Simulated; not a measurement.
# How long does HSE06 take for Mo31AlS64?

The system is a supercell of composition Mo31AlS64 with a charge of −1 per cell. A run at the HSE06 level (96 atoms, 1×1×1 shifted k mesh) finished in 43 s, on one NVIDIA H100 GPU and 4 threads of an AMD EPYC 7R13 (Zen 3), building on an earlier run. Every run below took under a minute.

Cell: 96 atoms, edges of 12.489, 12.489 and 12.083 Å, angles of 90°, 90° and 120°, 17.00 Å³ per atom. Single points with forces, run with an electronic-structure code. Settings: no spin polarisation. Hardware for each run: one NVIDIA H100 GPU and 4 threads of an AMD EPYC 7R13 (Zen 3).
- PBE (plane waves to 420 eV with PAW (an earlier set); 2×2×2 shifted mesh; started from an earlier run; also populations and analysis of states): 17 s; gap 0.11 eV, largest force 0.115 eV/Å
- r²SCAN (plane waves to 500 eV with PAW (an earlier set); 1×1×1 shifted mesh): 10 s; gap 0.13 eV, largest force 0.225 eV/Å
- HSE06 (plane waves to 420 eV with PAW (an earlier set); 1×1×1 shifted mesh; started from an earlier run; also populations and analysis of states): 43 s; largest force 0.574 eV/Å

No ratio to PBE is drawn for r²SCAN or HSE06, since the runs differ in settings. At one k point in this cell, the results of HSE06 may be off.

Times are wall-clock times, each measured once on a host shared with other jobs, which makes it rough. Other jobs may have used the GPU too. The program was a development build of December 2026, and later builds may differ in speed. Gaps lie between the cell's highest filled and lowest empty level on the k mesh. The results hold for the settings shown, and need not be converged.
